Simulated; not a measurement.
# MoGa63O96: results and run times by method

The system is a supercell of composition MoGa63O96 with a charge of +2 per cell. A run at the HSE06 level (160 atoms, 1×1×1 shifted k mesh) finished in 4.1 min, on one NVIDIA GB200 GPU and 8 threads of an Arm Neoverse V2. Every run below took under five minutes.

Cell: 160 atoms, edges of 12.277, 12.189 and 11.621 Å, angles of 90°, 103.7° and 90°, 10.56 Å³ per atom. Single point with forces, populations and analysis of states, computed with an electronic-structure code. Settings: plane waves to 420 eV with PAW; a 1×1×1 shifted k mesh; spin-polarised; symmetry off. HSE06 took 4.1 min on one NVIDIA GB200 GPU and 8 threads of an Arm Neoverse V2. Result: gap 2.39 eV, largest force 0.312 eV/Å, net moment 1.00 μB.

Starting cell: 160 atoms, edges of 12.277, 12.189 and 11.621 Å, angles of 90°, 103.7° and 90°, 10.56 Å³ per atom. Its atoms' positions may differ from those above. Relaxation of the atoms, computed with an electronic-structure code. Further output: populations. Settings: plane waves to 420 eV with PAW; a 1×1×1 shifted k mesh; spin-polarised; symmetry off. PBEsol took 17 s on one NVIDIA GB200 GPU and 8 threads of an Arm Neoverse V2. Result: gap 0.55 eV, net moment 1.00 μB.

The HSE06 run was launched with `dft run in.yaml --threads 8 --pin off --max-ram 118750MiB --runs-dir r --events-out ev --progress --plain --backend cuda --devices 0, --max-vram 170GiB`.

Each time is the wall time of a single run on a host shared with other jobs, which makes it rough. Other jobs may have used the GPU too. The program was a development build of December 2026, and later builds may differ in speed. With spin, its times can include a search for a lower state. Gaps lie between the cell's highest filled and lowest empty level on the k mesh. Results belong to these settings; their convergence is not shown here.
